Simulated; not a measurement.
# C3H4BrFO: results and run times by method

C3H4BrFO (SMILES CC(F)C(=O)Br) has 10 atoms, and is taken here as neutral and with spin multiplicity 1. A run at the CCSD(T)/def2-SVP level (122 basis functions) finished in 33 s, on 2 threads of an Arm Neoverse V1.

Neighbour distances include: C–Br 2.00 Å, C–F 1.38 Å, C–O 1.19 Å, C–C 1.52 to 1.53 Å. Single points, run with an electronic-structure code. Each one ran with 2 threads of an Arm Neoverse V1.
- MP2 (def2-TZVPP, 259 functions; 14 frozen orbitals): 10 s; energy −2864.01497 hartree, correlation energy −1.25345 hartree
- CCSD(T) (def2-SVP, 122 functions; 14 frozen orbitals): 33 s; energy −2863.16610 hartree, correlation energy −1.06960 hartree

No ratio is drawn from the two times, since the runs differ in settings.

Another geometry was used too. Neighbour distances include: C–Br 1.94 Å, C–F 1.37 Å, C–O 1.18 Å, C–C 1.51 to 1.53 Å. Single point, computed with an electronic-structure code. Settings: def2-SVP (122 functions); no search from other starts. r²SCAN-D4 took 2.6 s on 2 threads of an Arm Neoverse V1. Result: energy −2865.26149 hartree.

The CCSD(T)/def2-SVP run was launched with `dft run input.yaml --threads 2 --pin off --max-ram 4350MiB --events-out events.jsonl --progress --plain --runs-dir runs`.

Each time is the wall time of a single run on a host shared with other jobs, which makes it rough. The program was a development build of December 2026, and later builds may differ in speed. Unless noted, its times include a search for a lower state from other starts. Results belong to these settings; their convergence is not shown here.
